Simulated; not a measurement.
# What r²SCAN and B2PLYP cost for C2H6OSi2

C2H6OSi2 has 11 atoms, and is taken here with a charge of +1 and with spin multiplicity 2. A run at the B2PLYP/def2-TZVPP level (261 basis functions) took 50 s, on 4 threads of an Arm Neoverse V1. Every run below took under a minute.

Neighbour distances include: Si–O 1.64 Å, Si–C 1.83 Å, C–C 1.21 Å, Si–H 1.48 Å. Single point with forces, run with an electronic-structure code. Settings: def2-TZVPP (261 functions); unrestricted. B2PLYP (13 frozen orbitals) took 50 s on 4 threads of an Arm Neoverse V1. Result: energy −733.37145 hartree.

Another geometry was used too. Neighbour distances include: Si–O 1.76 Å, Si–C 1.59 to 1.95 Å, C–C 1.28 Å, Si–H 1.39 to 1.51 Å. The geometry need not be a minimum. Single point with forces, computed with an electronic-structure code. Settings: def2-TZVP (203 functions); unrestricted. r²SCAN-D3(BJ) took 16 s on 4 threads of an Arm Neoverse V1. Result: energy −733.55586 hartree.

The B2PLYP/def2-TZVPP run was launched with `dft run in.yaml --threads 4 --pin off --events-out ev --progress --plain --max-ram 10444MiB`.

Times are wall-clock times, each measured once on a host shared with other jobs, which makes it rough. The times of the program are those of a development build of December 2026. Unless noted, its times include a search for a lower state from other starts. Results belong to these settings; their convergence is not shown here.
